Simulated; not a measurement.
Timings for NaBNH: PBE, CCSD(T) and more

NaBNH has 4 atoms, and is taken here as neutral and with spin multiplicity 1. A run at the CCSD(T)/def2-TZVPP level (108 basis functions) needed 5.0 s, on 2 threads of an Arm Neoverse V2. Every run below took under ten seconds.

Neighbour distances: Na–N 2.08 Å, B–N 1.25 Å, B–H 1.18 Å. Single points, run with an electronic-structure code. Settings: def2-TZVPP (108 functions). Hardware for each run: 2 threads of an Arm Neoverse V2.

Method     Energy (hartree)  Correlation energy (hartree)  HOMO–LUMO gap (eV)  Wall time  Notes
PBE-D4     −242.31663        –                             –                   0.80 s
r²SCAN-D4  −242.45964        –                             –                   1.9 s
B3LYP-D4   −242.56330        –                             –                   1.0 s
PBE0-D4    −242.33274        –                             4.36                1.1 s
ωB97M-V    −242.49659        –                             –                   4.0 s
CCSD(T)    −242.11444        −0.50574                      –                   5.0 s      3 frozen orbitals

With matching settings and hardware, ωB97M-V took about 2.1 times as long as r²SCAN-D4, and CCSD(T) about 2.6 times.

The CCSD(T) run was launched with:
    dft run in.yaml --threads 2 --pin off --events-out ev --progress --plain --max-ram 4352MiB

Times are wall-clock times, each measured once on a host shared with other jobs, which makes it rough. The times of the program are those of a development build of December 2026. Unless noted, its times include a search for a lower state from other starts. Results belong to these settings; their convergence is not shown here.
